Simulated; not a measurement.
# Li7: results and run times by method

Li7 has 7 atoms, and is taken here with a charge of −1 and with spin multiplicity 3, which need not be its ground state. A run at the PBE0/def2-TZVPD level (119 basis functions) finished in 5.5 s, on 4 threads of an Arm Neoverse V2.

Neighbour distances: Li–Li 2.90 to 3.02 Å. Single points, run with an electronic-structure code. Settings: def2-TZVPD (119 functions); unrestricted; no search from other starts. Hardware for each run: 4 threads of an Arm Neoverse V2.
- PBE (started from an earlier run): 2.5 s; energy −52.48758 hartree
- r²SCAN (started from an earlier run): 12 s; energy −52.60161 hartree
- PBE0: 5.5 s; energy −52.51175 hartree

No ratio to PBE is drawn for r²SCAN or PBE0, because of different settings or a start from an earlier run. The highest filled level lies above zero in at least one run, where the extra charge is then held only by the finite basis.

The PBE0 run was launched with `dft run in.yaml --threads 4 --pin off --events-out ev --progress --plain --max-ram 3916MiB`.

Each time is the wall time of a single run on a host shared with other jobs, which makes it rough. The program was a development build of December 2026, and later builds may differ in speed. The results hold for the settings shown, and need not be converged.
